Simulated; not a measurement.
# What PBE and CCSD(T) cost for CH4OSi2

CH4OSi2 has 8 atoms, and is taken here as neutral and with spin multiplicity 1. A run at the CCSD(T)/def2-TZVPP level (202 basis functions) finished in 66 s, on 2 threads of an Arm Neoverse V1.

Neighbour distances include: Si–Si 2.29 Å, Si–C 1.74 to 1.83 Å, Si–H 1.50 Å, O–H 0.96 Å. No bond of normal length joins H2O and CH2Si2, which come within 2.55 Å. Single points, run with an electronic-structure code. Settings: def2-TZVPP (202 functions). Hardware for each run: 2 threads of an Arm Neoverse V1.
- PBE-D4: 2.6 s; energy −694.27138 hartree
- r²SCAN-D4: 5.5 s; energy −694.57246 hartree
- B3LYP-D4: 3.3 s; energy −694.74143 hartree
- PBE0-D4: 3.6 s; energy −694.32030 hartree, HOMO–LUMO gap 4.57 eV
- ωB97M-V: 11 s; energy −694.60690 hartree
- CCSD(T) (12 frozen orbitals): 66 s; energy −693.57797 hartree, correlation energy −0.70362 hartree

At the same numerical settings on the same kind of machine, r²SCAN-D4 took about 2.1 times as long as PBE-D4, ωB97M-V about 4.2 times and CCSD(T) about 25 times.

The CCSD(T) run was launched with `dft run in.yaml --threads 2 --pin off --events-out ev --progress --plain --max-ram 4352MiB`.

Times are wall-clock times, each measured once on a shared host, where other jobs can slow it. The times of the program are those of a development build of December 2026. Unless noted, its times include a search for a lower state from other starts. Results belong to these settings; their convergence is not shown here.
